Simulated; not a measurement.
# Li2FeS2 at 2 levels of theory: results, times and hardware

The system is a crystal of composition Li2FeS2. A run at the r²SCAN level (5 atoms, 10×10×10 k mesh) took 13 min, on 2 threads of an Arm Neoverse V2.

Cell: 5 atoms, space group Immm, edges of 6.225 Å, angles of 148.4°, 136.1° and 55.1°, 17.43 Å³ per atom. Single points with forces and stress, computed with an electronic-structure code.

| Method | Basis | k mesh | Gap (eV) | Pressure (GPa) | Largest force (eV/Å) | Net moment (μB) | Wall time | Hardware | Notes |
| --- | --- | --- | --- | --- | --- | --- | --- | --- | --- |
| PBE | PAW, 420 eV | 14×14×14 | none | −1.8 | 0.658 | – | 65 s | 1 thread, Arm Neoverse V1 | no spin polarisation; also fields on a grid |
| r²SCAN | PAW, 500 eV | 10×10×10 | 0.40 | 1.2 | – | 2.00 | 13 min | 2 threads, Arm Neoverse V2 | spin-polarised; also DOS |

No cost ratio is given, since the runs differ in hardware and settings. The forces show that the atoms are well away from equilibrium.

The r²SCAN run was launched with `dft run input.yaml --threads 2 --pin off --max-ram 5632MiB --backend cpu --events-out ev --progress --plain --runs-dir out`.

Each time is the wall time of a single run on a host shared with other jobs, which makes it rough. The program was a development build of December 2026, and later builds may differ in speed. With spin, its times can include a search for a lower state. Gaps are read on the k mesh, which can miss the band edges. Some runs may not have reached the lowest state. Results belong to these settings; their convergence is not shown here.
